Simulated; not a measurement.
# Timings for CAlO: PBE, CCSDT(Q) and more

CAlO has 3 atoms, and is taken here with a charge of +1 and with spin multiplicity 5, which need not be its ground state. A run at the CCSDT(Q)/cc-pVTZ level (94 basis functions) took 40 s, on one NVIDIA H100 GPU and 2 threads of an AMD EPYC 7R13 (Zen 3). Every run below took under a minute.

Neighbour distances: Al–C 1.85 Å, C–O 1.16 Å. Single points, computed with an electronic-structure code. Settings: unrestricted.

| Method | Basis | Energy (hartree) | Correlation energy (hartree) | Wall time | Hardware | Notes |
| --- | --- | --- | --- | --- | --- | --- |
| BLYP | cc-pVTZ (94 functions) | −355.18904 | – | 2.8 s | 1 × NVIDIA H100 + 2 threads, AMD EPYC 7R13 (Zen 3) |  |
| PBE | cc-pVTZ (94 functions) | −354.93904 | – | 3.2 s | 1 × NVIDIA H100 + 2 threads, AMD EPYC 7R13 (Zen 3) |  |
| r²SCAN | cc-pVTZ (94 functions) | −355.12904 | – | 7.0 s | 1 × NVIDIA H100 + 2 threads, AMD EPYC 7R13 (Zen 3) |  |
| HF | cc-pVTZ (94 functions) | −354.20535 | – | 2.6 s | 1 thread, AMD EPYC 7R13 (Zen 3) |  |
| B3LYP | cc-pVTZ (94 functions) | −355.21849 | – | 7.5 s | 1 × NVIDIA H100 + 2 threads, AMD EPYC 7R13 (Zen 3) |  |
| PBE0 | cc-pVTZ (94 functions) | −354.96702 | – | 10 s | 1 × NVIDIA H100 + 2 threads, AMD EPYC 7R13 (Zen 3) |  |
| ωB97M-V | cc-pVTZ (94 functions) | −355.15292 | – | 12 s | 1 × NVIDIA H100 + 2 threads, AMD EPYC 7R13 (Zen 3) |  |
| B2PLYP | cc-pVTZ (94 functions) | −355.00463 | – | 5.5 s | 1 × NVIDIA H100 + 2 threads, AMD EPYC 7R13 (Zen 3) | 7 frozen orbitals |
| MP2 | cc-pVDZ (46 functions) | −354.85566 | −0.23675 | 2.1 s | 1 thread, Arm Neoverse V2 | 7 frozen orbitals; scalar-relativistic; also forces |
| RPA@PBE | cc-pVTZ (94 functions) | −354.73656 | −0.56184 | 2.5 s | 1 × NVIDIA H100 + 2 threads, AMD EPYC 7R13 (Zen 3) | 7 frozen orbitals |
| CCSD(T) | cc-pVTZ (94 functions) | −354.55052 | −0.34517 | 7.0 s | 1 × NVIDIA H100 + 2 threads, AMD EPYC 7R13 (Zen 3) | 7 frozen orbitals |
| CCSD(T) | def2-QZVPP (184 functions) | −354.58772 | −0.36808 | 58 s | 4 threads, Arm Neoverse V1 | 7 frozen orbitals |
| CCSDT(Q) | cc-pVTZ (94 functions) | −354.55274 | −0.34738 | 40 s | 1 × NVIDIA H100 + 2 threads, AMD EPYC 7R13 (Zen 3) | 7 frozen orbitals |

No ratio to PBE/cc-pVTZ is drawn for the higher levels, because of different hardware or settings or searches for a lower state. CCSDT(Q)/cc-pVTZ lies 2.22 millihartree below CCSD(T)/cc-pVTZ.

The CCSDT(Q)/cc-pVTZ run was launched with `dft run in.yaml --threads 2 --pin off --events-out ev --progress --plain --max-ram 15360MiB --backend cuda --devices 0, --max-vram 18GiB`.

Times are wall-clock times, each measured once on a shared host, where other jobs can slow it. Other jobs may have used the GPU too. The times of the program are those of a development build of December 2026. Unless noted, its times include a search for a lower state from other starts. The results hold for the settings shown, and need not be converged.
